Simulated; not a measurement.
# In2I4Cl2 at 3 levels of theory: results, times and hardware

In2I4Cl2 has 8 atoms, and is taken here as neutral and with spin multiplicity 3, which need not be its ground state. A run at the PBE0-D4/def2-SVP level (192 basis functions) finished in 40 s, on 4 threads of an Arm Neoverse V2. Every run below took under five minutes.

Neighbour distances: In–I 2.67 Å, In–Cl 2.57 Å. Single points, run with an electronic-structure code. Settings: def2-SVP (192 functions); unrestricted; no search from other starts; core potential. Each run used 4 threads of an Arm Neoverse V2.
- PBE-D4 (started from an earlier run): 29 s; energy −2491.03006 hartree
- r²SCAN-D4 (started from an earlier run): 90 s; energy −2491.98977 hartree
- PBE0-D4: 40 s; energy −2491.19323 hartree

No ratio to PBE-D4 is drawn for r²SCAN-D4 or PBE0-D4, because of different settings or a start from an earlier run.

The PBE0-D4 run was launched with `dft run in.yaml --threads 4 --pin off --events-out ev --progress --plain --max-ram 6963MiB`.

Times are wall-clock times, each measured once on a host shared with other jobs, which makes it rough. The times of the program are those of a development build of December 2026. The results hold for the settings shown, and need not be converged.
